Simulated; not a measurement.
# How long does CCSD(T) take for CH8ClNSi2?

CH8ClNSi2 (SMILES N[SiH](Cl)C[SiH3]) has 13 atoms, and is taken here as neutral and with spin multiplicity 1. A run at the CCSD(T)/def2-TZVPP level (300 basis functions) needed 3.9 min, on 4 threads of an Intel Xeon Platinum 8259CL (Cascade Lake).

Neighbour distances include: Si–Cl 2.08 Å, Si–N 1.70 Å, Si–C 1.85 to 1.88 Å, Si–H 1.48 to 1.49 Å. Single points, computed with an electronic-structure code. Each one ran with 4 threads of an Intel Xeon Platinum 8259CL (Cascade Lake).

| Method | Basis | Energy (hartree) | Correlation energy (hartree) | HOMO–LUMO gap (eV) | Dipole (D) | Wall time | Notes |
| --- | --- | --- | --- | --- | --- | --- | --- |
| LDA | def2-TZVPP (300 functions) | −1132.35482 | – | 6.13 | – | 2.0 s |  |
| BLYP-D4 | def2-TZVPP (300 functions) | −1136.99004 | – | 6.07 | – | 3.2 s |  |
| B97M-V | def2-TZVPP (300 functions) | −1136.75829 | – | 6.72 | – | 11 s |  |
| r²SCAN-D4 | def2-TZVPP (300 functions) | −1136.89494 | – | 7.02 | 1.42 | 6.5 s | also forces |
| HSE06-D4 | def2-TZVPP (300 functions) | −1136.50158 | – | 7.62 | – | 6.5 s |  |
| PBE0-D4 | def2-TZVPP (300 functions) | −1136.52904 | – | 8.40 | – | 5.0 s |  |
| r²SCAN0-D4 | def2-TZVPP (300 functions) | −1136.87733 | – | 8.98 | – | 8.0 s |  |
| B2PLYP | def2-TZVPP (300 functions) | −1136.57423 | – | – | – | 11 s | 17 frozen orbitals |
| MP2 | aug-pcseg-2 (426 functions) | −1135.34586 | −0.82795 | – | – | 55 s | 17 frozen orbitals; also forces |
| RPA@PBE | def2-TZVPP (300 functions) | −1135.89283 | −1.43470 | – | – | 7.5 s | 17 frozen orbitals |
| CCSD(T) | def2-TZVPP (300 functions) | −1135.45410 | −0.93176 | – | – | 3.9 min | 17 frozen orbitals |

On like hardware and at like settings, B2PLYP/def2-TZVPP took about 5.4 times as long as LDA/def2-TZVPP, RPA@PBE/def2-TZVPP about 3.8 times and CCSD(T)/def2-TZVPP about 120 times. No ratio to LDA/def2-TZVPP is drawn for r²SCAN-D4/def2-TZVPP or MP2/aug-pcseg-2, since the runs differ in settings.

The CCSD(T)/def2-TZVPP run was launched with `dft run in.yaml --threads 4 --pin off --events-out ev --progress --plain --max-ram 10444MiB`.

Times are wall-clock times, each measured once on a shared host, where other jobs can slow it. The times of the program are those of a development build of December 2026. Unless noted, its times include a search for a lower state from other starts. The results hold for the settings shown, and need not be converged.
